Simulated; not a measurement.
# The cost of calculations on C5H3FN2O

C5H3FN2O (SMILES N#CC(F)c1cocn1) has 12 atoms, and is taken here as neutral and with spin multiplicity 1. A run at the r²SCAN-D4/def2-SVP level (141 basis functions) took 1.9 s, on 4 threads of an Arm Neoverse V1. Every run below took under ten seconds.

Neighbour distances include: C–F 1.38 Å, C–O 1.33 to 1.35 Å, C–N 1.14 to 1.37 Å, C–C 1.36 to 1.50 Å. Single points, computed with an electronic-structure code. Hardware for each run: 4 threads of an Arm Neoverse V1.

| Method | Basis | Energy (hartree) | Wall time | Notes |
| --- | --- | --- | --- | --- |
| r²SCAN-D4 | def2-SVP (141 functions) | −476.24236 | 1.9 s | no search from other starts |
| HF | STO-3G (48 functions) | −468.07520 | 0.20 s |  |

No cost ratio is given, since the runs differ in settings.

The r²SCAN-D4/def2-SVP run was launched with `dft run input.yaml --threads 4 --pin off --max-ram 7830MiB --events-out events.jsonl --progress --plain --runs-dir runs`.

Times are wall-clock times, each measured once on a shared host, where other jobs can slow it. The times of the program are those of a development build of December 2026. Unless noted, its times include a search for a lower state from other starts. The results hold for the settings shown, and need not be converged.
